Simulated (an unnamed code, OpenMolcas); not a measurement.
What B2GP-PLYP cost for CH3MgO

CH3MgO (SMILES C[O][Mg]) has 6 atoms, and is taken here as neutral and with spin multiplicity 4, which need not be its ground state. A run at the B2GP-PLYP/6-31G* level (52 basis functions) needed 29 s in the unnamed code, on 2 threads of an AMD EPYC 7R13 (Zen 3).

Neighbour distances: Mg–O 1.77 Å, C–O 1.38 Å, C–H 1.10 Å. Single point, computed with the unnamed code. Settings: 6-31G* (52 functions); unrestricted; density fitting. B2GP-PLYP (3 frozen orbitals) took 29 s on 2 threads of an AMD EPYC 7R13 (Zen 3). Result: energy −314.69513 hartree.

Another geometry was used too. Neighbour distances: Mg–O 1.71 Å, C–O 1.39 Å, C–H 1.10 Å. Single point, computed with OpenMolcas 26.06. Settings: 6-311+G** (92 functions); unrestricted; RICD fitting. HF result: energy −313.97006 hartree, dipole 6.39 D.

The B2GP-PLYP/6-31G* run was launched with:
    dft run in.yaml --threads 2 --pin off --events-out ev --progress --plain --max-ram 22528MiB --backend cpu

Times are wall-clock times, each measured once on a host shared with other jobs, which makes it rough. The unnamed code was a development build of December 2026, and later builds may differ in speed. Unless noted, its times include a search for a lower state from other starts. Results belong to these settings; their convergence is not shown here.
